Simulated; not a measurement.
# How long does CCSDT(Q) take for CH4Ge?

CH4Ge has 6 atoms, and is taken here as neutral and with spin multiplicity 5, which need not be its ground state. A run at the CCSDT(Q)/cc-pVDZ level (61 basis functions) needed 7.0 min, on 1 thread of an Intel Xeon Platinum 8259CL (Cascade Lake). Every run below took under ten minutes.

Neighbour distances: Ge–C 1.90 Å, Ge–H 1.54 Å, C–H 1.08 Å. Single points, run with an electronic-structure code. Settings: unrestricted.

| Method | Basis | Energy (hartree) | Correlation energy (hartree) | Wall time | Hardware | Notes |
| --- | --- | --- | --- | --- | --- | --- |
| BLYP | cc-pVDZ (61 functions) | −2117.04302 | – | 24 s | 1 thread, Intel Xeon Platinum 8259CL (Cascade Lake) |  |
| PBE | cc-pVDZ (61 functions) | −2116.64222 | – | 16 s | 1 thread, Intel Xeon Platinum 8259CL (Cascade Lake) |  |
| r²SCAN | cc-pVDZ (61 functions) | −2116.98489 | – | 42 s | 1 thread, Intel Xeon Platinum 8259CL (Cascade Lake) |  |
| HF | cc-pVDZ (61 functions) | −2115.10714 | – | 14 s | 1 thread, Intel Xeon Platinum 8259CL (Cascade Lake) |  |
| B3LYP | cc-pVDZ (61 functions) | −2117.06184 | – | 23 s | 1 thread, Intel Xeon Platinum 8259CL (Cascade Lake) |  |
| PBE0 | cc-pVDZ (61 functions) | −2116.70156 | – | 6.5 s | 1 thread, Intel Xeon Platinum 8259CL (Cascade Lake) |  |
| ωB97M-V | cc-pVDZ (61 functions) | −2116.84907 | – | 40 s | 1 thread, Intel Xeon Platinum 8259CL (Cascade Lake) |  |
| B2PLYP | cc-pVDZ (61 functions) | −2116.53330 | – | 20 s | 1 thread, Intel Xeon Platinum 8259CL (Cascade Lake) | 15 frozen orbitals |
| RPA@PBE | cc-pVDZ (61 functions) | −2115.46353 | −0.41927 | 16 s | 1 thread, Intel Xeon Platinum 8259CL (Cascade Lake) | 15 frozen orbitals |
| RPA@PBE | cc-pVTZ (129 functions) | −2115.64548 | −0.51449 | 11 s | 1 × NVIDIA H100 + 2 threads, AMD EPYC 7R13 (Zen 3) | 15 frozen orbitals |
| CCSD(T) | cc-pVDZ (61 functions) | −2115.32801 | −0.22087 | 61 s | 1 thread, Intel Xeon Platinum 8259CL (Cascade Lake) | 15 frozen orbitals |
| CCSDT(Q) | cc-pVDZ (61 functions) | −2115.33146 | −0.22431 | 7.0 min | 1 thread, Intel Xeon Platinum 8259CL (Cascade Lake) | 15 frozen orbitals |

No ratio to PBE/cc-pVDZ is drawn for the higher levels, because of different hardware or settings or searches for a lower state. CCSDT(Q)/cc-pVDZ lies 3.45 millihartree below CCSD(T)/cc-pVDZ. The T1 diagnostic reaches 0.046, so coupled cluster is less dependable here than usual.

The CCSDT(Q)/cc-pVDZ run was launched with `dft run in.yaml --threads 1 --pin off --events-out ev --progress --plain --max-ram 2393MiB`.

Times are wall-clock times, each measured once on a host shared with other jobs, which makes it rough. Other jobs may have used the GPU too. The times of the program are those of a development build of December 2026. Unless noted, its times include a search for a lower state from other starts. Results belong to these settings; their convergence is not shown here.
